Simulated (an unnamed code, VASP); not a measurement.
# How long does r²SCAN0 take for Mo?

The system is a crystal of composition Mo. A run at the r²SCAN0 level (1 atom, 6×6×6 k mesh) needed 16 min in VASP, with 1 MPI rank on an Intel Xeon Platinum 8259CL (Cascade Lake).

Cell: 1 atom, space group Pm-3m, edges of 2.592 Å, angles of 90°, 17.41 Å³ per atom. Single points, run with VASP 6.6.1. Settings: plane waves to 520 eV with PAW (Mo_sv); no spin polarisation.
- LDA (14×14×14 mesh): 7.6 s with 1 MPI rank on an Intel Xeon 6975P-C (Granite Rapids); no gap, pressure −8.1 GPa
- r²SCAN (6×6×6 mesh; also fields on a grid): 15 s with 1 MPI rank on an Intel Xeon Platinum 8259CL (Cascade Lake); no gap, pressure −0.9 GPa
- r²SCAN0 (6×6×6 mesh): 16 min with 1 MPI rank on an Intel Xeon Platinum 8259CL (Cascade Lake); no gap, pressure −6.2 GPa

No ratio to LDA is drawn for r²SCAN or r²SCAN0, since the runs differ in hardware and settings. The times of r²SCAN and r²SCAN0 include a first step with PBE, which took 3.0 s and 3.3 s. A busy host probably lengthened the run of LDA.

Starting cell: 1 atom, space group Pm-3m, edges of 2.563 Å, angles of 90°, 16.83 Å³ per atom. Relaxations of cell and atoms, computed with the unnamed code. Settings: a 12×12×12 k mesh; no spin polarisation. Each run used 1 thread of an Intel Xeon Platinum 8259CL (Cascade Lake).
- PBE (plane waves to 420 eV with PAW (another set)): relaxed volume 17.66 Å³/atom, no gap
- r²SCAN (plane waves to 500 eV with PAW (another set); also fields on a grid): relaxed volume 17.41 Å³/atom, no gap

Each step of the r²SCAN0 run was launched with `mpirun -np 1 vasp_std > vasp.out`.

Times are wall-clock times, each measured once on a host shared with other jobs, which makes it rough. The results hold for the settings shown, and need not be converged.
